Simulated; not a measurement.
How long does CCSDT(Q) take for GeP2H?

GeP2H has 4 atoms, and is taken here with a charge of +1 and with spin multiplicity 3, which need not be its ground state. A run at the CCSDT(Q)/cc-pVDZ level (68 basis functions) finished in 2.9 min, on 1 thread of an Arm Neoverse V2. Every run below took under five minutes.

Neighbour distances: Ge–P 2.25 Å, P–P 2.07 Å, P–H 1.42 Å. Single points, run with an electronic-structure code. Each one ran with 1 thread of an Arm Neoverse V2.

Method         Basis                   Energy (hartree)  Correlation energy (hartree)  Wall time  Notes
PBE            cc-pVDZ (68 functions)  −2759.30973       –                             12 s       unrestricted
revPBE         cc-pVDZ (68 functions)  −2759.65523       –                             12 s       unrestricted
r²SCAN         cc-pVDZ (68 functions)  −2759.86666       –                             23 s       unrestricted; also forces
HF             cc-pVDZ (68 functions)  −2757.10207       –                             10 s       unrestricted
B3LYP          cc-pVDZ (68 functions)  −2760.01376       –                             11 s       unrestricted
CAM-B3LYP      cc-pVDZ (68 functions)  −2760.05358       –                             8.0 s      unrestricted
PBE0           cc-pVDZ (68 functions)  −2759.41294       –                             9.5 s      unrestricted; also forces
B2PLYP         cc-pVDZ (68 functions)  −2759.25248       –                             12 s       24 frozen orbitals; unrestricted
RPA@PBE        cc-pVDZ (68 functions)  −2757.53190       −0.48108                      19 s       24 frozen orbitals; unrestricted
MRCISD+Q(4,5)  STO-3G (37 functions)   −2726.05755       –                             6.5 s      frozen core; restricted open-shell
CCSD(T)        cc-pVDZ (68 functions)  −2757.40413       −0.30206                      57 s       24 frozen orbitals; unrestricted; also forces
BCCD(T)        cc-pVDZ (68 functions)  −2757.40459       −0.30252                      50 s       24 frozen orbitals; unrestricted
CCSDT          STO-3G (37 functions)   −2744.12870       −0.11011                      1.7 min    no frozen orbitals; unrestricted; scalar-relativistic
CCSDT(Q)       cc-pVDZ (68 functions)  −2757.40803       −0.30596                      2.9 min    24 frozen orbitals; unrestricted

No ratio to PBE/cc-pVDZ is drawn for the higher levels, because of different settings or searches for a lower state. ⟨S²⟩ of the unrestricted determinant reaches 2.60, against 2.00 for a pure spin state. CCSDT(Q)/cc-pVDZ lies 3.90 millihartree below CCSD(T)/cc-pVDZ. The T1 diagnostic reaches 0.051, so coupled cluster is less dependable here than usual.

The CCSDT(Q)/cc-pVDZ run was launched with:
    dft run in.yaml --threads 1 --pin off --events-out ev --progress --plain --max-ram 2393MiB

Times are wall-clock times, each measured once on a shared host, where other jobs can slow it. The program was a development build of December 2026, and later builds may differ in speed. Unless noted, its times include a search for a lower state from other starts. Results belong to these settings; their convergence is not shown here.
